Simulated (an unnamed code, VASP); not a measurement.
How long does HSE06 take for Ag2O?

The system is a crystal of composition Ag2O. A run at the HSE06 level (6 atoms, 4×4×4 k mesh) took 56 s in the unnamed code, on one NVIDIA H100 GPU and 2 threads of an AMD EPYC 7R13 (Zen 3).

Cell: 6 atoms, space group Pn-3m, edges of 4.718 Å, angles of 90°, 17.50 Å³ per atom. Single points with forces and stress, run with the unnamed code. Settings: a 4×4×4 k mesh; no spin polarisation.

Method  Basis        Gap (eV)  Pressure (GPa)  Wall time  Hardware                                            Notes
PBE     PAW, 420 eV  none      4.9             3.1 s      1 thread, Arm Neoverse V2
r²SCAN  PAW, 500 eV  0.28      2.2             5.0 s      2 threads, Arm Neoverse V1
HSE06   PAW, 420 eV  1.18      3.8             56 s       1 × NVIDIA H100 + 2 threads, AMD EPYC 7R13 (Zen 3)  also bands on a path
PBE0    PAW, 420 eV  1.90      3.7             22 s       1 × NVIDIA H100 + 2 threads, AMD EPYC 7R13 (Zen 3)

No ratio to PBE is drawn for r²SCAN, HSE06 or PBE0, since the runs differ in hardware and settings. HSE06 gives a gap of 1.18 eV where PBE gives none.

The starting cell is the same as above. Relaxations of cell and atoms, computed with VASP 6.6.1. Settings: plane waves to 600 eV with PAW (Ag, O); no spin polarisation.

Method  k mesh  Relaxed volume (Å³/atom)  Gap (eV)  Hardware
PBE     5×5×5   18.54                     none      1 MPI rank, Intel Xeon Platinum 8488C (Sapphire Rapids)
r²SCAN  8×8×8   17.90                     0.24      2 MPI ranks, Intel Xeon Platinum 8375C (Ice Lake)

The r²SCAN (VASP) run was launched with:
    mpirun -np 2 vasp_std > vasp.out

Each time is the wall time of a single run on a shared host, where other jobs can slow it. Other jobs may have used the GPU too. The unnamed code was a development build of December 2026, and later builds may differ in speed. Gaps are read on the k mesh, which can miss the band edges. Results belong to these settings; their convergence is not shown here.
